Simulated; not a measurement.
How long does PBE0 take for B6N6H18?

B6N6H18 has 30 atoms, and is taken here with a charge of +1 and with spin multiplicity 2. A run at the PBE0-D4/def2-TZVP level (480 basis functions) took 13 s, on one NVIDIA H100 GPU and 2 threads of an AMD EPYC 7R13 (Zen 3).

Neighbour distances: B–N 1.56 to 1.59 Å, N–H 1.02 to 1.03 Å, B–H 1.22 to 1.24 Å. Single points, computed with an electronic-structure code. Settings: def2-TZVP (480 functions); unrestricted; no search from other starts; density fitting. Each run used one NVIDIA H100 GPU and 2 threads of an AMD EPYC 7R13 (Zen 3).

Method   Energy (hartree)  Wall time  Notes
PBE-D4   −488.07095        13 s       started from an earlier run
LC-ωPBE  −488.36434        16 s       started from an earlier run
PBE0-D4  −488.13057        13 s

No ratio to PBE-D4 is drawn for LC-ωPBE or PBE0-D4, because of different settings or a start from an earlier run.

The starting geometry is the same as above. Geometry optimisation, run with an electronic-structure code. Settings: def2-SVP (258 functions); unrestricted; no search from other starts. r²SCAN-D4 took 48 s on one NVIDIA H100 GPU and 2 threads of an AMD EPYC 7R13 (Zen 3). Result: energy −487.92814 hartree.

The PBE0-D4/def2-TZVP run was launched with:
    dft run in.yaml --threads 2 --pin off --events-out ev --progress --plain --max-ram 32768MiB --backend cuda --devices 0, --max-vram 18GiB

Times are wall-clock times, each measured once on a shared host, where other jobs can slow it. Other jobs may have used the GPU too. The times of the program are those of a development build of December 2026. The results hold for the settings shown, and need not be converged.
